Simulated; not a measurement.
# Zn2O: results and run times by method

Zn2O has 3 atoms, and is taken here as neutral and with spin multiplicity 3, which need not be its ground state. A run at the CCSD(T)/def2-TZVPP level (159 basis functions) needed 25 s, on 4 threads of an Arm Neoverse V1, building on an earlier run.

Neighbour distances: Zn–O 1.85 Å. Single points, run with an electronic-structure code. Settings: unrestricted; no search from other starts; started from an earlier run. Each run used 4 threads of an Arm Neoverse V1.

| Method | Basis | Energy (hartree) | Correlation energy (hartree) | Wall time | Notes |
| --- | --- | --- | --- | --- | --- |
| LDA | def2-TZVP (127 functions) | −3627.68899 | – | 0.95 s |  |
| PBE-D4 | def2-TZVP (127 functions) | −3633.40256 | – | 1.8 s |  |
| r²SCAN-D4 | def2-TZVP (127 functions) | −3633.94438 | – | 4.6 s |  |
| HF | def2-TZVP (127 functions) | −3630.47833 | – | 1.6 s |  |
| LC-ωPBE | def2-TZVP (127 functions) | −3633.48628 | – | 2.5 s |  |
| ωB97M-V | def2-TZVP (127 functions) | −3633.78816 | – | 9.5 s |  |
| ωB97X-V | def2-TZVP (127 functions) | −3633.62937 | – | 7.0 s |  |
| MP2 | def2-TZVP (127 functions) | −3631.52610 | −1.04777 | 1.8 s | 19 frozen orbitals |
| RPA@PBE | def2-TZVP (127 functions) | −3631.75326 | −1.37165 | 3.0 s | 19 frozen orbitals |
| CCSD(T) | def2-TZVPP (159 functions) | −3631.63101 | −1.15188 | 25 s | 19 frozen orbitals |

No ratio to PBE-D4/def2-TZVP is drawn for the higher levels, because of different settings or a start from an earlier run.

The CCSD(T)/def2-TZVPP run was launched with `dft run in.yaml --threads 4 --pin off --events-out ev --progress --plain --max-ram 3916MiB`.

Times are wall-clock times, each measured once on a shared host, where other jobs can slow it. The times of the program are those of a development build of December 2026. The results hold for the settings shown, and need not be converged.
